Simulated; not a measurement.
# How long does r²SCAN take for CdIn3?

The system is a crystal of composition CdIn3. A relaxation of cell and atoms at the r²SCAN level (8 atoms, 6×6×8 k mesh) finished in 4.2 min, on 1 thread of an Arm Neoverse V2.

Starting cell: 8 atoms, space group P6_3/mmc, edges of 6.536, 6.536 and 5.547 Å, angles of 90°, 90° and 120°, 25.65 Å³ per atom. Relaxations of cell and atoms, computed with an electronic-structure code. Settings: a 6×6×8 k mesh; no spin polarisation. Hardware for each run: 1 thread of an Arm Neoverse V2.

| Method | Basis | Relaxed volume (Å³/atom) | Gap (eV) | Wall time |
| --- | --- | --- | --- | --- |
| PBE | PAW, 420 eV | 26.76 | none | 98 s |
| r²SCAN | PAW, 500 eV | 25.55 | none | 4.2 min |

No cost ratio is given, since the runs differ in settings.

The r²SCAN run was launched with `dft run input.yaml --threads 1 --pin off --max-ram 2560MiB --backend cpu --events-out ev --progress --plain --runs-dir out`.

Times are wall-clock times, each measured once on a shared host, where other jobs can slow it. The program was a development build of December 2026, and later builds may differ in speed. The results hold for the settings shown, and need not be converged.
